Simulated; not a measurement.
Timings for Ga3O3Cl3: PBE, PBE0 and more

Ga3O3Cl3 has 9 atoms, and is taken here as neutral and with spin multiplicity 3, which need not be its ground state. A run at the PBE0-D4/def2-TZVP level (348 basis functions) finished in 27 s, on one NVIDIA H100 GPU and 2 threads of an AMD EPYC 7R13 (Zen 3).

Neighbour distances: Ga–Cl 2.13 Å, Ga–O 1.80 Å. Single points, run with an electronic-structure code. Settings: def2-TZVP (348 functions); unrestricted; no search from other starts. Hardware for each run: one NVIDIA H100 GPU and 2 threads of an AMD EPYC 7R13 (Zen 3).

Method     Energy (hartree)  Wall time  Notes
PBE-D4     −7379.53415       14 s       started from an earlier run
r²SCAN-D4  −7380.95834       30 s       started from an earlier run
PBE0-D4    −7379.71980       27 s

No ratio to PBE-D4 is drawn for r²SCAN-D4 or PBE0-D4, because of different settings or a start from an earlier run.

The PBE0-D4 run was launched with:
    dft run in.yaml --threads 2 --pin off --events-out ev --progress --plain --max-ram 32768MiB --backend cuda --devices 0, --max-vram 18GiB

Each time is the wall time of a single run on a host shared with other jobs, which makes it rough. Other jobs may have used the GPU too. The program was a development build of December 2026, and later builds may differ in speed. Results belong to these settings; their convergence is not shown here.
